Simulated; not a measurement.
# ReMn3 at 2 levels of theory: results, times and hardware

The system is a crystal of composition ReMn3. A run at the r²SCAN level (4 atoms, 12×12×12 k mesh) needed 2.5 min, on 1 thread of an Arm Neoverse V2. Every run below took under five minutes.

Cell: 4 atoms, space group Fm-3m, edges of 4.117 Å, angles of 60°, 12.33 Å³ per atom. Single points with forces, stress and populations, run with an electronic-structure code. Settings: a 12×12×12 k mesh; spin-polarised.
- PBE (plane waves to 420 eV with PAW; also analysis of states): 84 s on 1 thread of an Intel Xeon 6975P-C (Granite Rapids); no gap, pressure −1.6 GPa, net moment 3.76 μB
- r²SCAN (plane waves to 500 eV with PAW): 2.5 min on 1 thread of an Arm Neoverse V2; no gap, pressure 0.1 GPa, net moment 5.36 μB

No cost ratio is given, since the runs differ in hardware and settings.

The r²SCAN run was launched with `dft run input.yaml --threads 1 --pin off --max-ram 2560MiB --backend cpu --events-out ev --progress --plain --runs-dir out`.

Times are wall-clock times, each measured once on a shared host, where other jobs can slow it. The times of the program are those of a development build of December 2026. With spin, its times can include a search for a lower state. Some runs may not have reached the lowest state. Results belong to these settings; their convergence is not shown here.
